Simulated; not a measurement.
# Timings for C8H14O2: BLYP, CCSD(T) and more

C8H14O2 (SMILES CC(=O)CC(=O)CC(C)C) has 24 atoms, and is taken here as neutral and with spin multiplicity 1. A run at the CCSD(T)/def2-TZVPP level (506 basis functions) needed 1.7 min, on one NVIDIA H100 GPU and 5 threads of an AMD EPYC 7R13 (Zen 3). Every run below took under five minutes.

Neighbour distances: C–O 1.20 to 1.21 Å, C–C 1.50 to 1.54 Å, C–H 1.09 to 1.10 Å. Single points, computed with an electronic-structure code. Each run used one NVIDIA H100 GPU and 5 threads of an AMD EPYC 7R13 (Zen 3).

| Method | Basis | Energy (hartree) | Correlation energy (hartree) | HOMO–LUMO gap (eV) | Dipole (D) | Wall time | Notes |
| --- | --- | --- | --- | --- | --- | --- | --- |
| BLYP-D4 | def2-TZVPP (506 functions) | −463.76883 | – | 3.45 | – | 10 s |  |
| revPBE-D4 | def2-TZVPP (506 functions) | −463.83869 | – | 3.43 | – | 8.0 s |  |
| B97M-V | def2-TZVPP (506 functions) | −463.88793 | – | 4.16 | – | 13 s |  |
| r²SCAN-D4 | def2-TZVPP (506 functions) | −463.65757 | – | 3.88 | 1.67 | 14 s | also forces |
| HSE06-D4 | def2-TZVPP (506 functions) | −463.36213 | – | 5.24 | – | 7.0 s |  |
| PBE0-D4 | def2-TZVPP (506 functions) | −463.38935 | – | 6.03 | – | 7.5 s |  |
| r²SCANh-D4 | def2-TZVPP (506 functions) | −463.63537 | – | 4.86 | – | 9.5 s |  |
| B2PLYP | def2-TZVPP (506 functions) | −463.52536 | – | – | – | 11 s | 10 frozen orbitals |
| MP2 | def2-QZVPP (990 functions) | −462.96378 | −1.93289 | – | – | 14 s | 10 frozen orbitals |
| CCSD(T) | def2-TZVPP (506 functions) | −462.97002 | −1.96004 | – | – | 1.7 min | 10 frozen orbitals |

No ratio to BLYP-D4/def2-TZVPP is drawn for the higher levels, because of different settings or a GPU on a shared host.

The CCSD(T)/def2-TZVPP run was launched with `dft run in.yaml --threads 5 --pin off --events-out ev --progress --plain --max-ram 66560MiB --backend cuda --devices 0, --max-vram 37GiB`.

Each time is the wall time of a single run on a host shared with other jobs, which makes it rough. Other jobs may have used the GPU too. The times of the program are those of a development build of December 2026. Unless noted, its times include a search for a lower state from other starts. Results belong to these settings; their convergence is not shown here.
